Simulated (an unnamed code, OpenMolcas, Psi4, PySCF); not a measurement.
# revB3LYP for CF3

CF3 (SMILES F[C-](F)F) has 4 atoms, and is taken here with a charge of −1 and with spin multiplicity 1.

Neighbour distances: C–F 1.42 Å. Single points, computed with the unnamed code.

| Method | Basis | Energy (hartree) | Correlation energy (hartree) | HOMO–LUMO gap (eV) | Wall time | Hardware | Notes |
| --- | --- | --- | --- | --- | --- | --- | --- |
| BLYP | cc-pVTZ (120 functions) | −337.71116 | – | 6.88 | 5.1 s | 1 thread, Arm Neoverse V1 |  |
| PBE | cc-pVTZ (120 functions) | −337.41441 | – | 6.89 | 5.1 s | 1 thread, Arm Neoverse V1 |  |
| r²SCAN | cc-pVTZ (120 functions) | −337.59854 | – | 7.73 | 9.6 s | 1 thread, Arm Neoverse V1 |  |
| HF | cc-pVTZ (120 functions) | −336.26309 | – | 17.49 | 3.6 s | 1 thread, Arm Neoverse V1 |  |
| B3LYP | cc-pVTZ (120 functions) | −337.74268 | – | 9.07 | 6.6 s | 1 thread, Arm Neoverse V1 |  |
| PBE0 | cc-pVTZ (120 functions) | −337.40916 | – | 9.63 | 6.3 s | 1 thread, Arm Neoverse V1 |  |
| ωB97M-V | cc-pVTZ (120 functions) | −337.66025 | – | 14.14 | 38 s | 1 thread, Arm Neoverse V1 |  |
| B2PLYP | cc-pVTZ (120 functions) | −337.55247 | – | – | 9.6 s | 1 thread, Arm Neoverse V1 | 4 frozen orbitals |
| MP2 | cc-pVTZ (120 functions) | −337.18171 | −0.91862 | – | 4.5 s | 1 thread, Arm Neoverse V1 | 4 frozen orbitals |
| RPA@PBE | cc-pVTZ (120 functions) | −337.58307 | −1.37282 | – | 11 s | 1 thread, Arm Neoverse V1 | 4 frozen orbitals |
| CCSD(T) | cc-pVTZ (120 functions) | −337.21467 | −0.95158 | – | 68 s | 1 thread, Arm Neoverse V1 | 4 frozen orbitals |
| CCSDT | STO-3G (20 functions) | −331.41709 | −0.10074 | – | 0.32 s | 1 thread, Arm Neoverse V2 | 4 frozen orbitals |
| CCSDT(Q) | STO-3G (20 functions) | −331.41713 | −0.10078 | – | 0.38 s | 1 thread, Arm Neoverse V2 | 4 frozen orbitals |
| CCSDTQ | STO-3G (20 functions) | −331.41711 | −0.10076 | – | 17 s | 1 thread, Arm Neoverse V2 | 4 frozen orbitals |
| full CI | STO-3G (20 functions) | −331.41710 | – | – | 0.82 s | 1 thread, Arm Neoverse V2 | 4 frozen orbitals |

With matching settings and hardware, B2PLYP/cc-pVTZ took about 1.9 times as long as PBE/cc-pVTZ, MP2/cc-pVTZ about 0.88 times and RPA@PBE/cc-pVTZ about 2.1 times. A ratio under one can come from fewer iterations or a quieter host. No ratio to PBE/cc-pVTZ is drawn for some of the others, since the runs differ in hardware or settings. The highest filled level lies above zero in at least one run, where the extra charge is then held only by the finite basis. MP2/cc-pVTZ gives 97 % of the correlation energy of CCSD(T)/cc-pVTZ.

The geometry is the same as above. Single points, run with PySCF 2.14.0.

| Method | Basis | Energy (hartree) | Correlation energy (hartree) | HOMO–LUMO gap (eV) | Notes |
| --- | --- | --- | --- | --- | --- |
| PBE | STO-3G (20 functions) | −332.25786 | – | 8.27 |  |
| r²SCAN | STO-3G (20 functions) | −332.51600 | – | 9.25 |  |
| HF | STO-3G (20 functions) | −331.31635 | – | 22.74 |  |
| PBE0 | STO-3G (20 functions) | −332.32920 | – | 11.75 |  |
| B2PLYP | STO-3G (20 functions) | −332.21347 | – | – | 4 frozen orbitals |
| MP2 | STO-3G (20 functions) | −331.39095 | −0.07460 | – | 4 frozen orbitals |
| CISD | STO-3G (20 functions) | −331.41117 | −0.09482 | – | 4 frozen orbitals |
| G₀W₀@BMK | 6-311G(2df,2pd) (120 functions) | – | – | 16.11 | density fitting with def2-universal-jkfit |
| CCSD(T) | STO-3G (20 functions) | −331.41635 | −0.10000 | – | 4 frozen orbitals |
| CCSDT | STO-3G (20 functions) | −331.41709 | −0.10074 | – | 4 frozen orbitals |

No ratio to PBE/STO-3G is drawn for the higher levels, because of different settings or a very short run. The highest filled level lies above zero in at least one run, where the extra charge is then held only by the finite basis. The GW gap is that between quasiparticle levels. CCSDT/STO-3G lies 0.74 millihartree below CCSD(T)/STO-3G.

The geometry is the same as above. Single points, run with Psi4 1.11.

| Method | Basis | Energy (hartree) | Correlation energy (hartree) | HOMO–LUMO gap (eV) | Notes |
| --- | --- | --- | --- | --- | --- |
| PBE | def2-SVPD (89 functions) | −337.07255 | – | 4.37 | also forces |
| r²SCAN | cc-pVTZ (120 functions) | −337.59854 | – | 7.73 |  |
| HF | cc-pVTZ (120 functions) | −336.26309 | – | 17.49 |  |
| revB3LYP | aug-cc-pVQZ (320 functions) | −337.57085 | – | 4.47 | density fitting |
| B2PLYP | pcseg-2 (120 functions) | −337.56864 | – | – | 4 frozen orbitals; density fitting for correlation |
| MP2 | 6-31G* (60 functions) | −337.02644 | −0.65361 | – | no frozen orbitals; sfX2C; density fitting; density fitting for correlation; Cartesian functions |
| CCSD(T) | 6-311G** (72 functions) | −336.99550 | −0.77401 | – | 4 frozen orbitals |

No ratio to PBE/def2-SVPD is drawn for the higher levels, since the runs differ in hardware or settings. The highest filled level lies above zero in at least one run, where the extra charge is then held only by the finite basis.

The geometry is the same as above. Single points, computed with OpenMolcas 26.06.

| Method | Basis | Energy (hartree) | Correlation energy (hartree) | HOMO–LUMO gap (eV) | Notes |
| --- | --- | --- | --- | --- | --- |
| PBE | cc-pVTZ (120 functions) | −337.41441 | – | 6.89 | also forces |
| r²SCAN | cc-pVTZ (120 functions) | −337.59853 | – | 7.73 | also forces |
| HF | cc-pVTZ (120 functions) | −336.26309 | – | 17.49 | also forces |
| PBE0 | cc-pVTZ (120 functions) | −337.40916 | – | 9.63 | also forces |
| B2PLYP | cc-pVTZ (120 functions) | −337.55248 | – | – | 4 frozen orbitals |
| MP2 | cc-pVTZ (120 functions) | −337.18171 | −0.91862 | – | 4 frozen orbitals |
| CISD | STO-3G (20 functions) | −331.41117 | −0.09482 | – | 4 frozen orbitals |

The highest filled level lies above zero in at least one run, where the extra charge is then held only by the finite basis.

The revB3LYP/aug-cc-pVQZ run was launched with `psi4 input.inp input.out -n 1`.

Each time is the wall time of a single run on a shared host, where other jobs can slow it. The unnamed code was a development build of December 2026, and later builds may differ in speed. Unless noted, its times include a search for a lower state from other starts. The results hold for the settings shown, and need not be converged.
